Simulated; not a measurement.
# CdZn3: results and run times by method

The system is a crystal of composition CdZn3. A relaxation of cell and atoms at the r²SCAN level (4 atoms, 12×12×12 k mesh) needed 79 s, on 1 thread of an Arm Neoverse V2. Every run below took under five minutes.

Starting cell: 4 atoms, space group Pm-3m, edges of 4.010 Å, angles of 90°, 16.13 Å³ per atom. Relaxations of cell and atoms, run with an electronic-structure code. Settings: no spin polarisation.

| Method | Basis | k mesh | Relaxed volume (Å³/atom) | Gap (eV) | Wall time | Hardware |
| --- | --- | --- | --- | --- | --- | --- |
| PBE | PAW, 420 eV | 4×4×4 | 17.38 | none | 9.0 s | 1 thread, Intel Xeon Platinum 8488C (Sapphire Rapids) |
| r²SCAN | PAW, 500 eV | 12×12×12 | 16.29 | none | 79 s | 1 thread, Arm Neoverse V2 |

No cost ratio is given, since the runs differ in hardware and settings.

The r²SCAN run was launched with `dft run input.yaml --threads 1 --pin off --max-ram 3072MiB --backend cpu --events-out ev --progress --plain --runs-dir out`.

Each time is the wall time of a single run on a shared host, where other jobs can slow it. The program was a development build of December 2026, and later builds may differ in speed. The results hold for the settings shown, and need not be converged.
